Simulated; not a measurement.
# What BHLYP and r²SCAN cost for CH4BNSi

CH4BNSi (SMILES NBC#[SiH]) has 8 atoms, and is taken here as neutral and with spin multiplicity 1. A geometry optimisation at the r²SCAN-D4/def2-TZVP level (154 basis functions) needed 42 s, on 1 thread of an Intel Xeon Platinum 8488C (Sapphire Rapids). Every run below took under a minute.

Neighbour distances at the start include: Si–C 1.69 Å, B–N 1.40 Å, B–C 1.52 Å, Si–H 1.45 Å. Geometry optimisation, computed with an electronic-structure code. Settings: 6-31G (48 functions). BHLYP-D4 took 47 s on 1 thread of an Arm Neoverse N1. Result: energy −409.38342 hartree, dipole 1.27 D.

Neighbour distances at the start include: Si–C 1.69 Å, B–N 1.41 Å, B–C 1.51 Å, Si–H 1.51 Å. Geometry optimisation, run with an electronic-structure code. Settings: def2-TZVP (154 functions). r²SCAN-D4 took 42 s on 1 thread of an Intel Xeon Platinum 8488C (Sapphire Rapids). Result: energy −409.48095 hartree, dipole 1.34 D.

The r²SCAN-D4/def2-TZVP run was launched with `dft run input.yaml --threads 1 --pin off --max-ram 2560MiB --backend cpu --events-out ev --progress --plain --runs-dir out`.

Times are wall-clock times, each measured once on a host shared with other jobs, which makes it rough. The program was a development build of December 2026, and later builds may differ in speed. Unless noted, its times include a search for a lower state from other starts. Results belong to these settings; their convergence is not shown here.
